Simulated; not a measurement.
# What HF and r²SCAN cost for C6H5NOSi

C6H5NOSi (SMILES N#CC1=C[SiH](C=O)C=C1) has 14 atoms, and is taken here as neutral and with spin multiplicity 1. A run at the r²SCAN-D4/def2-SVP level (155 basis functions) needed 5.1 s, on 2 threads of an Arm Neoverse V1. Every run below took under ten seconds.

Neighbour distances include: Si–C 1.89 to 1.93 Å, C–O 1.20 Å, C–N 1.15 Å, C–C 1.34 to 1.46 Å. Single points, run with an electronic-structure code. Each run used 2 threads of an Arm Neoverse V1.
- r²SCAN-D4 (def2-SVP, 155 functions; no search from other starts): 5.1 s; energy −650.44489 hartree, HOMO–LUMO gap 2.72 eV
- HF (STO-3G, 54 functions): 0.42 s; energy −640.43774 hartree

No cost ratio is given, since the runs differ in settings.

The r²SCAN-D4/def2-SVP run was launched with `dft run input.yaml --threads 2 --pin off --max-ram 5220MiB --events-out events.jsonl --progress --plain --runs-dir runs`.

Times are wall-clock times, each measured once on a host shared with other jobs, which makes it rough. The times of the program are those of a development build of December 2026. Unless noted, its times include a search for a lower state from other starts. Results belong to these settings; their convergence is not shown here.
